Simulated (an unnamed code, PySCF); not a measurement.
# The cost of calculations on C3H2F4O

C3H2F4O (SMILES FC=COC(F)(F)F) has 10 atoms, and is taken here as neutral and with spin multiplicity 1. A run at the CCSD(T)/def2-SVP level (122 basis functions) needed 32 s in the unnamed code, on 2 threads of an Arm Neoverse V2.

Neighbour distances: C–F 1.33 to 1.34 Å, C–O 1.33 to 1.38 Å, C–C 1.32 Å, C–H 1.08 Å. NMR calculations, run with PySCF 2.14.0 (with in-house routines). Settings: density fitting. Each run used 1 thread of an Arm Neoverse V2.
- PBE (ANO-RCC-VDZP, 122 functions): mean C shielding 56.1 ppm, mean H shielding 25.49 ppm, HOMO–LUMO gap 5.62 eV
- HSE06 (def2-SVP, 122 functions): mean C shielding 69.4 ppm, mean H shielding 26.04 ppm, HOMO–LUMO gap 7.17 eV
- PBE0 (pcSseg-1, 146 functions): mean C shielding 53.1 ppm, mean H shielding 25.55 ppm, HOMO–LUMO gap 7.94 eV

No ratio to PBE/ANO-RCC-VDZP is drawn for HSE06/def2-SVP or PBE0/pcSseg-1, since the runs differ in settings.

Another geometry was used too. Neighbour distances: C–F 1.31 to 1.34 Å, C–O 1.35 to 1.37 Å, C–C 1.33 Å, C–H 1.09 Å. Single points, computed with the unnamed code. Hardware for each run: 2 threads of an Arm Neoverse V2.
- MP2 (def2-TZVPP, 276 functions; 8 frozen orbitals): 7.8 s; energy −589.30056 hartree, correlation energy −1.68244 hartree
- CCSD(T) (def2-SVP, 122 functions; 8 frozen orbitals): 32 s; energy −588.25056 hartree, correlation energy −1.35574 hartree

No ratio is drawn from the two times, since the runs differ in settings.

Neighbour distances: C–F 1.33 to 1.34 Å, C–O 1.33 to 1.38 Å, C–C 1.32 Å, C–H 1.08 Å. Single point, run with the unnamed code. Settings: def2-SVP (122 functions); no search from other starts. r²SCAN-D4 took 2.0 s on 2 threads of an Arm Neoverse V2. Result: energy −589.36957 hartree.

The CCSD(T)/def2-SVP run was launched with `dft run input.yaml --threads 2 --pin off --max-ram 4350MiB --events-out events.jsonl --progress --plain --runs-dir runs`.

Times are wall-clock times, each measured once on a shared host, where other jobs can slow it. The unnamed code was a development build of December 2026, and later builds may differ in speed. Unless noted, its times include a search for a lower state from other starts. Results belong to these settings; their convergence is not shown here.
